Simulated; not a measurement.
What PBE and CCSD(T) cost for BHO

BHO has 3 atoms, and is taken here with a charge of +1 and with spin multiplicity 4, which need not be its ground state. A run at the CCSD(T)/def2-QZVPP level (144 basis functions) finished in 11 s, on 4 threads of an Arm Neoverse V1. Every run below took under a minute.

Neighbour distances: B–O 1.34 Å, B–H 1.22 Å. Single points, computed with an electronic-structure code.

Method    Basis                       Energy (hartree)  Correlation energy (hartree)  Wall time  Hardware                                            Notes
PBE       cc-pVDZ (33 functions)      −99.91803         –                             0.91 s     1 thread, AMD EPYC 7R13 (Zen 3)                     unrestricted
revPBE    cc-pVDZ (33 functions)      −100.01719        –                             0.82 s     1 thread, AMD EPYC 7R13 (Zen 3)                     unrestricted
r²SCAN    cc-pVDZ (33 functions)      −99.99297         –                             1.2 s      1 thread, AMD EPYC 7R13 (Zen 3)                     unrestricted; also forces
HF        cc-pVDZ (33 functions)      −99.59922         –                             0.31 s     1 thread, AMD EPYC 7R13 (Zen 3)                     unrestricted
B3LYP     cc-pVDZ (33 functions)      −100.04348        –                             0.64 s     1 thread, AMD EPYC 7R13 (Zen 3)                     unrestricted
PBE0      cc-pVDZ (33 functions)      −99.92523         –                             0.64 s     1 thread, AMD EPYC 7R13 (Zen 3)                     unrestricted; also forces
ωB97M-V   cc-pVDZ (33 functions)      −99.99876         –                             2.5 s      1 thread, AMD EPYC 7R13 (Zen 3)                     unrestricted; also forces
B2PLYP    cc-pVDZ (33 functions)      −99.94803         –                             0.82 s     1 thread, AMD EPYC 7R13 (Zen 3)                     2 frozen orbitals; unrestricted
RPA@PBE   cc-pVDZ (33 functions)      −99.90454         −0.33813                      1.3 s      1 thread, AMD EPYC 7R13 (Zen 3)                     2 frozen orbitals; unrestricted
CCSD(T)   cc-pVDZ (33 functions)      −99.78658         −0.18736                      2.7 s      1 thread, AMD EPYC 7R13 (Zen 3)                     2 frozen orbitals; unrestricted; also forces
CCSD(T)   def2-QZVPP (144 functions)  −99.89367         −0.25444                      11 s       4 threads, Arm Neoverse V1                          2 frozen orbitals; unrestricted
CCSDT(Q)  cc-pVDZ (33 functions)      −99.78804         −0.18882                      11 s       1 thread, AMD EPYC 7R13 (Zen 3)                     2 frozen orbitals; unrestricted
CCSDTQ    cc-pVDZ (33 functions)      −99.78808         −0.18885                      31 s       1 × NVIDIA H100 + 2 threads, AMD EPYC 7R13 (Zen 3)  2 frozen orbitals; unrestricted
full CI   6-31G (20 functions)        −99.66202         –                             5.5 s      1 × NVIDIA H100 + 2 threads, AMD EPYC 7R13 (Zen 3)  2 frozen orbitals; restricted open-shell

No ratio to PBE/cc-pVDZ is drawn for the higher levels, because of different hardware or settings or searches for a lower state. CCSDTQ/cc-pVDZ lies 1.50 millihartree below CCSD(T)/cc-pVDZ. The T1 diagnostic reaches 0.061, so coupled cluster is less dependable here than usual. A busy host probably lengthened the run of full CI/6-31G.

The CCSD(T)/def2-QZVPP run was launched with:
    dft run in.yaml --threads 4 --pin off --events-out ev --progress --plain --max-ram 9574MiB

Each time is the wall time of a single run on a host shared with other jobs, which makes it rough. Other jobs may have used the GPU too. The program was a development build of December 2026, and later builds may differ in speed. Unless noted, its times include a search for a lower state from other starts. The results hold for the settings shown, and need not be converged.
